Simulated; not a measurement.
How long does PBE0 take for CF8O9Si6?

CF8O9Si6 (SMILES FC(F)(F)[Si]12O[Si]3(F)O[Si]4(F)O[Si](F)(O3)O[Si](F)(O[Si](F)(O4)O1)O2) has 24 atoms, and is taken here as neutral and with spin multiplicity 3, which need not be its ground state. A run at the PBE0-D4/def2-SVP level (360 basis functions) finished in 2.5 min, on 8 threads of an Arm Neoverse V1. Every run below took under five minutes.

Neighbour distances: Si–F 1.59 Å, Si–O 1.64 to 1.65 Å, Si–C 1.90 Å, C–F 1.34 to 1.35 Å. Single points, run with an electronic-structure code. Settings: def2-SVP (360 functions); unrestricted; no search from other starts. Hardware for each run: 8 threads of an Arm Neoverse V1.

Method   Energy (hartree)  Wall time  Notes
PBE-D4   −3247.76023       60 s       started from an earlier run
PBE0-D4  −3247.86579       2.5 min

No ratio is drawn from the two times, since the runs differ in settings.

The PBE0-D4 run was launched with:
    dft run in.yaml --threads 8 --pin off --events-out ev --progress --plain --max-ram 19148MiB

Each time is the wall time of a single run on a host shared with other jobs, which makes it rough. The times of the program are those of a development build of December 2026. The results hold for the settings shown, and need not be converged.
